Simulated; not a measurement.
# PbSe2: results and run times by method

The system is a crystal of composition PbSe2. A relaxation of cell and atoms at the r²SCAN level (12 atoms, 4×6×6 k mesh) finished in 12 min, on 2 threads of an Intel Xeon Platinum 8259CL (Cascade Lake).

Starting cell: 12 atoms, space group Ama2, edges of 11.738, 6.818 and 6.818 Å, angles of 123.8°, 90° and 90°, 37.80 Å³ per atom. Relaxation of cell and atoms, run with an electronic-structure code. Settings: plane waves to 500 eV with PAW; a 4×6×6 k mesh; no spin polarisation. r²SCAN took 12 min on 2 threads of an Intel Xeon Platinum 8259CL (Cascade Lake). Result: relaxed volume 37.67 Å³/atom, gap 0.60 eV.

Starting cell: 12 atoms, space group Ama2, edges of 11.108, 6.775 and 6.775 Å, angles of 121°, 90° and 90°, 36.42 Å³ per atom. Relaxation of cell and atoms, computed with an electronic-structure code. Settings: plane waves to 420 eV with PAW; a 2×4×4 k mesh; no spin polarisation. LDA took 11 min on 2 threads of an Intel Xeon 6975P-C (Granite Rapids). Result: relaxed volume 28.33 Å³/atom, gap 0.77 eV.

The r²SCAN run was launched with `dft run input.yaml --threads 2 --pin off --max-ram 5120MiB --backend cpu --events-out ev --progress --plain --runs-dir out`.

Times are wall-clock times, each measured once on a shared host, where other jobs can slow it. The program was a development build of December 2026, and later builds may differ in speed. Gaps are read on the k mesh, which can miss the band edges. Results belong to these settings; their convergence is not shown here.
